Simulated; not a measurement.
# Timings for GaSiNH5F3: r²SCAN, CCSD(T) and more

GaSiNH5F3 (SMILES [NH3+][GaH-]([F])[SiH](F)F) has 11 atoms, and is taken here as neutral and with spin multiplicity 1. A run at the CCSD(T)/def2-SVP level (131 basis functions) finished in 70 s, on 2 threads of an Arm Neoverse N1. Every run below took under five minutes.

Neighbour distances include: Ga–Si 2.41 Å, Ga–F 1.79 Å, Ga–N 2.12 Å, Si–F 1.63 to 1.65 Å. Single points, run with an electronic-structure code. Each one ran with 2 threads of an Arm Neoverse N1.

| Method | Basis | Energy (hartree) | Correlation energy (hartree) | Wall time | Notes |
| --- | --- | --- | --- | --- | --- |
| MP2 | def2-TZVPP (284 functions) | −2569.57692 | −1.33303 | 19 s | 18 frozen orbitals |
| CCSD(T) | def2-SVP (131 functions) | −2568.53225 | −1.09895 | 70 s | 18 frozen orbitals |

No cost ratio is given, since the runs differ in settings.

Another geometry was used too. Neighbour distances include: Ga–Si 2.37 Å, Ga–F 1.78 Å, Ga–N 2.23 Å, Si–F 1.61 to 1.63 Å. Single point, computed with an electronic-structure code. Settings: def2-SVP (131 functions); no search from other starts. r²SCAN-D4 took 5.4 s on 2 threads of an Arm Neoverse N1. Result: energy −2571.01979 hartree, HOMO–LUMO gap 5.47 eV.

The CCSD(T)/def2-SVP run was launched with `dft run input.yaml --threads 2 --pin off --max-ram 6090MiB --events-out events.jsonl --progress --plain --runs-dir runs`.

Each time is the wall time of a single run on a shared host, where other jobs can slow it. The times of the program are those of a development build of December 2026. Unless noted, its times include a search for a lower state from other starts. Results belong to these settings; their convergence is not shown here.
